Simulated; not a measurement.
Timings for Cu9In2Al: PBEsol and r²SCAN

The system is a crystal of composition Cu9In2Al. A relaxation of cell and atoms at the r²SCAN level (12 atoms, 10×10×10 k mesh) took 18 min, on 2 threads of an Intel Xeon 6975P-C (Granite Rapids).

Starting cell: 12 atoms, space group Immm, edges of 4.214, 5.959 and 7.298 Å, angles of 114.1°, 106.8° and 90°, 13.22 Å³ per atom. Relaxation of cell and atoms, run with an electronic-structure code. Settings: plane waves to 500 eV with PAW; a 10×10×10 k mesh; no spin polarisation. r²SCAN took 18 min on 2 threads of an Intel Xeon 6975P-C (Granite Rapids). Result: relaxed volume 13.25 Å³/atom, no gap.

Starting cell: 12 atoms, space group Immm, edges of 4.197, 5.935 and 7.269 Å, angles of 114.1°, 106.8° and 90°, 13.07 Å³ per atom. Relaxation of cell and atoms, run with an electronic-structure code. Settings: plane waves to 420 eV with PAW; a 10×10×10 k mesh; no spin polarisation. PBEsol took 9.0 min on 2 threads of an AMD EPYC 9R45 (Zen 5). Result: relaxed volume 13.08 Å³/atom, no gap.

The r²SCAN run was launched with:
    dft run input.yaml --threads 2 --pin off --max-ram 5120MiB --backend cpu --events-out ev --progress --plain --runs-dir out

Each time is the wall time of a single run on a host shared with other jobs, which makes it rough. The program was a development build of December 2026, and later builds may differ in speed. Results belong to these settings; their convergence is not shown here.
